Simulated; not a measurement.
# Zn31Se32 at 2 levels of theory: results, times and hardware

The system is a supercell of composition Zn31Se32. A run at the HSE06 level (63 atoms, 1×1×1 shifted k mesh) took 2.1 min, on one NVIDIA H100 GPU and 4 threads of an AMD EPYC 7R13 (Zen 3).

Cell: 63 atoms, edges of 11.267 Å, angles of 90°, 22.70 Å³ per atom. Single point with forces, populations, fields on a grid and analysis of states, run with an electronic-structure code. Settings: plane waves to 420 eV with PAW; a 1×1×1 shifted k mesh; no spin polarisation; symmetry off. HSE06 took 2.1 min on one NVIDIA H100 GPU and 4 threads of an AMD EPYC 7R13 (Zen 3). Result: largest force 0.087 eV/Å.

At one k point in this cell, the results of HSE06 may be off.

Starting cell: 63 atoms, edges of 11.267 Å, angles of 90°, 22.70 Å³ per atom. Its atoms' positions may differ from those above. Relaxation of the atoms, run with an electronic-structure code. Further output: populations. Settings: plane waves to 420 eV with PAW; a 1×1×1 shifted k mesh; no spin polarisation; symmetry off. PBEsol took 4.9 s on one NVIDIA GB200 GPU and 8 threads of an Arm Neoverse V2. Result: no gap.

The HSE06 run was launched with `dft run in.yaml --threads 4 --pin off --max-ram 61750MiB --runs-dir r --events-out ev --progress --plain --backend cuda --devices 0, --max-vram 37GiB`.

Times are wall-clock times, each measured once on a host shared with other jobs, which makes it rough. Other jobs may have used the GPU too. The times of the program are those of a development build of December 2026. The 1×1×1 mesh is coarse, and a denser one would cost more. The results hold for the settings shown, and need not be converged.
